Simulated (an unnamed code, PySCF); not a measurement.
# Timings for C5H6O3S: KT2, PBE0 and more

C5H6O3S (SMILES O=CC1=CCS(=O)(=O)C1) has 15 atoms, and is taken here as neutral and with spin multiplicity 1. An NMR calculation at the PBE0/pcSseg-1 level (190 basis functions) took 30 s in PySCF, on 1 thread of an Arm Neoverse V1.

Neighbour distances include: S–O 1.43 Å, C–S 1.84 to 1.85 Å, C–O 1.20 Å, C–C 1.34 to 1.48 Å. NMR calculations, run with PySCF 2.14.0 (with in-house routines). Settings: density fitting. Each one ran with 1 thread of an Arm Neoverse V1.
- KT2 (pcseg-1, 160 functions): 35 s; mean C shielding 79.3 ppm, mean H shielding 26.53 ppm, HOMO–LUMO gap 3.29 eV
- PBE0 (pcSseg-1, 190 functions; also field gradients): 30 s; mean C shielding 64.0 ppm, mean H shielding 26.33 ppm, HOMO–LUMO gap 5.65 eV

No ratio is drawn from the two times, since the runs differ in settings.

Another geometry was used too. Neighbour distances include: S–O 1.43 Å, C–S 1.84 Å, C–O 1.20 Å, C–C 1.34 to 1.49 Å. Single point, computed with the unnamed code. Settings: def2-SVP (160 functions); no search from other starts. r²SCAN-D4 result: energy −817.22113 hartree.

The r²SCAN-D4/def2-SVP run was launched with `dft run input.yaml --threads 4 --pin off --max-ram 7830MiB --events-out events.jsonl --progress --plain --runs-dir runs`.

Times are wall-clock times, each measured once on a shared host, where other jobs can slow it. The results hold for the settings shown, and need not be converged.
